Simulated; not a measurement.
# What r²SCAN and CCSD(T) cost for C5H4BrCl

C5H4BrCl (SMILES ClC1=C(Br)CC=C1) has 11 atoms, and is taken here as neutral and with spin multiplicity 1. A run at the CCSD(T)/def2-SVP level (140 basis functions) finished in 32 s, on 4 threads of an Arm Neoverse V1.

Neighbour distances: C–Br 1.88 Å, C–Cl 1.73 Å, C–C 1.35 to 1.51 Å, C–H 1.09 to 1.11 Å. Single points, run with an electronic-structure code. Each one ran with 4 threads of an Arm Neoverse V1.
- MP2 (def2-TZVPP, 301 functions; 19 frozen orbitals): 11 s; energy −3224.88082 hartree, correlation energy −1.26089 hartree
- CCSD(T) (def2-SVP, 140 functions; 19 frozen orbitals): 32 s; energy −3224.03758 hartree, correlation energy −1.10371 hartree

No cost ratio is given, since the runs differ in settings.

Another geometry was used too. Neighbour distances: C–Br 1.87 Å, C–Cl 1.71 Å, C–C 1.34 to 1.49 Å, C–H 1.07 to 1.09 Å. Single point, computed with an electronic-structure code. Settings: def2-SVP (140 functions); no search from other starts. r²SCAN-D4 took 2.2 s on 4 threads of an Arm Neoverse V1. Result: energy −3226.51182 hartree.

The CCSD(T)/def2-SVP run was launched with `dft run input.yaml --threads 4 --pin off --max-ram 7830MiB --events-out events.jsonl --progress --plain --runs-dir runs`.

Each time is the wall time of a single run on a shared host, where other jobs can slow it. The program was a development build of December 2026, and later builds may differ in speed. Unless noted, its times include a search for a lower state from other starts. Results belong to these settings; their convergence is not shown here.
